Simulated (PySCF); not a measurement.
# How long does B3LYP take for C10H12Br2S2?

C10H12Br2S2 (SMILES CSc1cc(CBr)c(SC)cc1CBr) has 26 atoms, and is taken here as neutral and with spin multiplicity 1. An NMR calculation at the B3LYP/pcSseg-1 level (360 basis functions) needed 3.4 min in PySCF, on 1 thread of an AMD EPYC 9R14 (Zen 4). Every run below took under ten minutes.

Neighbour distances: C–Br 1.97 Å, C–S 1.76 to 1.81 Å, C–C 1.39 to 1.49 Å, C–H 1.08 to 1.09 Å. NMR calculations, run with PySCF 2.14.0 (with in-house routines). Settings: pcSseg-1 (360 functions); density fitting. Each one ran with 1 thread of an AMD EPYC 9R14 (Zen 4).
- PBE: 5.1 min; mean C shielding 88.5 ppm, mean H shielding 27.68 ppm, HOMO–LUMO gap 2.65 eV
- B3LYP: 3.4 min; mean C shielding 85.5 ppm, mean H shielding 27.88 ppm, HOMO–LUMO gap 4.07 eV
- PBE0 (also fields on a grid): 4.4 min; mean C shielding 91.9 ppm, mean H shielding 27.73 ppm, HOMO–LUMO gap 4.42 eV

No ratio to PBE is drawn for B3LYP or PBE0, because of different settings or possibly different loads on the hosts. A busy host probably lengthened the runs of PBE and PBE0.

Each time is the wall time of a single run on a host shared with other jobs, which makes it rough. Results belong to these settings; their convergence is not shown here.
